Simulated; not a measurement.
# Timings for LiIn31O47: r²SCAN and HSE06

The system is a supercell of composition LiIn31O47. A run at the HSE06 level (79 atoms, 1×1×1 shifted k mesh) needed 43 s, on one NVIDIA H100 GPU and 4 threads of an AMD EPYC 7R13 (Zen 3).

Cell: 79 atoms, edges of 10.161 Å, angles of 90°, 13.28 Å³ per atom. Single points with forces, populations and analysis of states, computed with an electronic-structure code. Settings: a 1×1×1 shifted k mesh; no spin polarisation; symmetry off. Hardware for each run: one NVIDIA H100 GPU and 4 threads of an AMD EPYC 7R13 (Zen 3).
- r²SCAN (plane waves to 500 eV with PAW; also fields on a grid): 8.5 s; gap 2.29 eV, largest force 0.095 eV/Å
- HSE06 (plane waves to 420 eV with PAW): 43 s; gap 3.26 eV, largest force 0.271 eV/Å

No ratio is drawn from the two times, since the runs differ in settings.

The HSE06 run was launched with `dft run in.yaml --threads 4 --pin off --max-ram 61750MiB --runs-dir r --events-out ev --progress --plain --backend cuda --devices 0, --max-vram 37GiB`.

Each time is the wall time of a single run on a shared host, where other jobs can slow it. Other jobs may have used the GPU too. The program was a development build of December 2026, and later builds may differ in speed. Gaps lie between the cell's highest filled and lowest empty level on the k mesh. The results hold for the settings shown, and need not be converged.
